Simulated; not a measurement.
# What HF and r²SCAN cost for CH3AlMg

CH3AlMg has 6 atoms, and is taken here as neutral and with spin multiplicity 1. A run at the r²SCAN-D4/def2-SVP level (65 basis functions) took 1.2 s, on 2 threads of an Arm Neoverse V1. Every run below took under ten seconds.

Neighbour distances: Mg–Al 2.96 Å, Al–C 1.86 Å, Mg–C 2.12 Å, Mg–H 1.69 Å. No bond of normal length joins CHAlMg, H and H, which come within 0.82 Å. Single points, computed with an electronic-structure code. Each run used 2 threads of an Arm Neoverse V1.
- r²SCAN-D4 (def2-SVP, 65 functions; no search from other starts): 1.2 s; energy −481.91878 hartree
- HF (STO-3G, 26 functions): 0.18 s; energy −474.92158 hartree

No cost ratio is given, since the runs differ in settings.

The r²SCAN-D4/def2-SVP run was launched with `dft run input.yaml --threads 2 --pin off --max-ram 4350MiB --events-out events.jsonl --progress --plain --runs-dir runs`.

Times are wall-clock times, each measured once on a host shared with other jobs, which makes it rough. The program was a development build of December 2026, and later builds may differ in speed. Unless noted, its times include a search for a lower state from other starts. The results hold for the settings shown, and need not be converged.
